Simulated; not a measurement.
# BaMg2P2 at 2 levels of theory: results, times and hardware

The system is a crystal of composition BaMg2P2. A relaxation of cell and atoms at the r²SCAN+rVV10 level (10 atoms, 4×4×4 k mesh) finished in 2.0 min, on 4 threads of an Arm Neoverse V2.

Starting cell: 10 atoms, space group Fddd, edges of 6.948, 7.690 and 6.948 Å, angles of 55.1°, 74.5° and 55.1°, 24.89 Å³ per atom. Relaxation of cell and atoms, computed with an electronic-structure code. Further output: fields on a grid. Settings: plane waves to 500 eV with PAW; a 4×4×4 k mesh; no spin polarisation. r²SCAN+rVV10 took 2.0 min on 4 threads of an Arm Neoverse V2. Result: relaxed volume 25.17 Å³/atom, gap 1.26 eV.

Starting cell: 10 atoms, space group P-1, edges of 6.409, 6.584 and 7.630 Å, angles of 66.4°, 69.3° and 60.9°, 25.28 Å³ per atom. Relaxation of cell and atoms, computed with an electronic-structure code. Settings: plane waves to 420 eV with PAW; a 4×4×4 k mesh; no spin polarisation. PBEsol took 4.3 min on 4 threads of an Arm Neoverse V2. Result: relaxed volume 24.89 Å³/atom, gap 0.86 eV.

The r²SCAN+rVV10 run was launched with `dft run input.yaml --threads 4 --pin off --max-ram 4608MiB --backend cpu --events-out ev --progress --plain --runs-dir out`.

Times are wall-clock times, each measured once on a host shared with other jobs, which makes it rough. The times of the program are those of a development build of December 2026. Gaps are read on the k mesh, which can miss the band edges. Results belong to these settings; their convergence is not shown here.
